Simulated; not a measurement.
# What PBE and r²SCAN cost for CuAl3

The system is a crystal of composition CuAl3. A relaxation of cell and atoms at the r²SCAN level (8 atoms, 6×6×2 k mesh) needed 1.8 min, on 1 thread of an Arm Neoverse N1.

Starting cell: 8 atoms, space group P6_3/mmc, edges of 4.354, 4.354 and 7.607 Å, angles of 90°, 90° and 120°, 15.61 Å³ per atom. Relaxations of cell and atoms, computed with an electronic-structure code. Settings: a 6×6×2 k mesh; no spin polarisation.
- PBE (plane waves to 420 eV with PAW): 10 s on 1 thread of an Intel Xeon 6975P-C (Granite Rapids); relaxed volume 15.95 Å³/atom, no gap
- r²SCAN (plane waves to 500 eV with PAW): 1.8 min on 1 thread of an Arm Neoverse N1; relaxed volume 15.43 Å³/atom, no gap

No cost ratio is given, since the runs differ in hardware and settings.

The r²SCAN run was launched with `dft run input.yaml --threads 1 --pin off --max-ram 2560MiB --backend cpu --events-out ev --progress --plain --runs-dir out`.

Each time is the wall time of a single run on a host shared with other jobs, which makes it rough. The program was a development build of December 2026, and later builds may differ in speed. The results hold for the settings shown, and need not be converged.
